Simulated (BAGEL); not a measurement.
How long does B3LYP take for C2H6NP?

C2H6NP (SMILES NP1CC1) has 10 atoms, and is taken here as neutral and with spin multiplicity 1. A run at the B3LYP/cc-pVDZ level (90 basis functions) needed 9.0 s in BAGEL, on 1 thread of an Arm Neoverse V2. Every run below took under ten seconds.

Neighbour distances include: P–N 1.73 Å, C–P 1.84 Å, C–C 1.50 Å, N–H 1.02 Å. Single points, computed with BAGEL 1.2.2. Settings: cc-pVDZ (90 functions); density fitting with qzvpp-jkfit. Hardware for each run: 1 thread of an Arm Neoverse V2.

Method  Energy (hartree)  HOMO–LUMO gap (eV)  Dipole (D)  Wall time
HF      −474.39109        13.71               0.76        1.4 s
B3LYP   −475.91970        6.92                0.87        9.0 s
PBE0    −475.61880        7.38                0.89        8.4 s

No ratio to HF is drawn for B3LYP or PBE0, because of a very short run.

The B3LYP run was launched with:
    BAGEL_NUM_THREADS=1 BAGEL calc.json > calc.out

Each time is the wall time of a single run on a shared host, where other jobs can slow it. Results belong to these settings; their convergence is not shown here.
